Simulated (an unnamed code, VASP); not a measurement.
# What PBE and r²SCAN cost for ErRh3B2

The system is a crystal of composition ErRh3B2. A run at the r²SCAN-D4 level (6 atoms, 4×4×6 k mesh) needed 38 min in VASP, with 4 MPI ranks on an AMD EPYC 9R14 (Zen 4).

Starting cell: 6 atoms, space group P6/mmm, edges of 5.369, 5.369 and 3.160 Å, angles of 90°, 90° and 120°, 13.15 Å³ per atom. Relaxation of cell and atoms, computed with the unnamed code. Settings: plane waves to 770 eV with PAW (another set); an 8×8×12 k mesh; no spin polarisation; PBE. Result: relaxed volume 13.14 Å³/atom, no gap.

Another cell: 6 atoms, edges of 5.343, 5.343 and 3.096 Å, angles of 89.8°, 89.8° and 119.8°, 12.78 Å³ per atom. Single point with forces, stress and populations, run with VASP 6.6.1. Settings: plane waves to 800 eV with PAW (B, Er, Rh_pv); a 4×4×6 k mesh; spin-polarised. r²SCAN-D4 took 38 min with 4 MPI ranks on an AMD EPYC 9R14 (Zen 4). Result: no gap, pressure 2.3 GPa, largest force 0.257 eV/Å, net moment 2.94 μB.

The time of r²SCAN-D4 includes a first step with PBE, which took 11 min.

Each step of the r²SCAN-D4 run was launched with `mpirun -np 4 vasp_std > vasp.out`.

Times are wall-clock times, each measured once on a host shared with other jobs, which makes it rough. Some runs may not have reached the lowest state. The results hold for the settings shown, and need not be converged.
